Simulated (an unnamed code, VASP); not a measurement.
# What HSE06 cost for Sr8Ti8O23Cl

The system is a supercell of composition Sr8Ti8O23Cl with a charge of −1 per cell. A run at the HSE06 level (40 atoms, 1×1×1 shifted k mesh) finished in 11 s in the unnamed code, on one NVIDIA GB200 GPU and 8 threads of an Arm Neoverse V2.

Cell: 40 atoms, edges of 7.783 Å, angles of 90°, 11.79 Å³ per atom. Single point with forces, populations and analysis of states, computed with the unnamed code. Settings: plane waves to 420 eV with PAW; a 1×1×1 shifted k mesh; no spin polarisation; symmetry off. HSE06 took 11 s on one NVIDIA GB200 GPU and 8 threads of an Arm Neoverse V2. Result: gap 0.42 eV, largest force 0.286 eV/Å.

At one k point in this cell, the results of HSE06 may be off.

The cell is the same as above. Single point with forces and stress, computed with VASP 6.6.1. Settings: plane waves to 520 eV with PAW (Cl, O, Sr_sv, Ti_sv); a 1×1×1 shifted k mesh; no spin polarisation; symmetry off. PBEsol result: largest force 0.128 eV/Å.

The HSE06 run was launched with `dft run in.yaml --threads 8 --pin off --max-ram 118750MiB --runs-dir r --events-out ev --progress --plain --backend cuda --devices 0, --max-vram 170GiB`.

Each time is the wall time of a single run on a shared host, where other jobs can slow it. Other jobs may have used the GPU too. The times of the unnamed code are those of a development build of December 2026. Gaps lie between the cell's highest filled and lowest empty level on the k mesh. The 1×1×1 mesh is coarse, and a denser one would cost more. The results hold for the settings shown, and need not be converged.
